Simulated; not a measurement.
Timings for Mg15ZnO16: PBE, HSE06 and more

The system is a supercell of composition Mg15ZnO16 with a charge of −1 per cell. A run at the HSE06 level (32 atoms, 1×1×1 shifted k mesh) took 42 s, on one NVIDIA H100 GPU and 2 threads of an AMD EPYC 7R13 (Zen 3), building on an earlier run. Every run below took under a minute.

Cell: 32 atoms, edges of 7.369 Å, angles of 109.5°, 9.63 Å³ per atom. Single points with forces, computed with an electronic-structure code. Settings: a 1×1×1 shifted k mesh; spin-polarised; total moment held. Hardware for each run: one NVIDIA H100 GPU and 2 threads of an AMD EPYC 7R13 (Zen 3).

Method  Basis                         Gap (eV)  Largest force (eV/Å)  Net moment (μB)  Wall time  Notes
PBE     PAW (an earlier set), 550 eV  0.41      0.014                 1.00             8.3 s
r²SCAN  PAW (an earlier set), 500 eV  0.75      0.061                 1.00             8.0 s
HSE06   PAW (an earlier set), 420 eV  1.41      0.044                 1.00             42 s       started from an earlier run; also populations, field gradients and analysis of states

No ratio to PBE is drawn for r²SCAN or HSE06, since the runs differ in settings.

Times are wall-clock times, each measured once on a host shared with other jobs, which makes it rough. Other jobs may have used the GPU too. The times of the program are those of a development build of December 2026. With spin, its times can include a search for a lower state. Gaps lie between the cell's highest filled and lowest empty level on the k mesh. The 1×1×1 mesh is coarse, and a denser one would cost more. The results hold for the settings shown, and need not be converged.
